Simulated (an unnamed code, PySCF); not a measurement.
# Timings for C3H9NSi2: r²SCAN, CCSD(T) and more

C3H9NSi2 (SMILES C[SiH]([SiH3])CC#N) has 15 atoms, and is taken here as neutral and with spin multiplicity 1. A run at the CCSD(T)/def2-SVP level (137 basis functions) needed 38 s in the unnamed code, on 2 threads of an AMD EPYC 7R43 (Zen 3).

Neighbour distances include: Si–Si 2.35 Å, Si–C 1.88 to 1.93 Å, C–N 1.16 Å, C–C 1.45 Å. Single points, run with the unnamed code. Hardware for each run: 2 threads of an AMD EPYC 7R43 (Zen 3).
- MP2 (def2-TZVPP, 334 functions; 14 frozen orbitals): 21 s; energy −752.18936 hartree, correlation energy −0.93844 hartree
- CCSD(T) (def2-SVP, 137 functions; 14 frozen orbitals): 38 s; energy −751.71487 hartree, correlation energy −0.86471 hartree

No cost ratio is given, since the runs differ in settings.

Another geometry was used too. Neighbour distances include: Si–Si 2.32 Å, Si–C 1.90 to 1.94 Å, C–N 1.15 Å, C–C 1.42 Å. NMR calculation with field gradients and fields on a grid, run with PySCF 2.14.0 (with in-house routines). Settings: pcSseg-1 (161 functions); density fitting; PBE0. Result: mean C shielding 147.3 ppm, mean H shielding 29.51 ppm, HOMO–LUMO gap 8.36 eV.

Another geometry was used too. Neighbour distances include: Si–Si 2.32 Å, Si–C 1.91 to 1.94 Å, C–N 1.15 Å, C–C 1.42 Å. Single point, computed with the unnamed code. Settings: def2-SVP (137 functions); no search from other starts. r²SCAN-D4 took 4.8 s on 2 threads of an AMD EPYC 7R43 (Zen 3). Result: energy −752.99077 hartree, HOMO–LUMO gap 6.83 eV.

The CCSD(T)/def2-SVP run was launched with `dft run input.yaml --threads 2 --pin off --max-ram 5220MiB --events-out events.jsonl --progress --plain --runs-dir runs`.

Each time is the wall time of a single run on a host shared with other jobs, which makes it rough. The unnamed code was a development build of December 2026, and later builds may differ in speed. Unless noted, its times include a search for a lower state from other starts. Results belong to these settings; their convergence is not shown here.
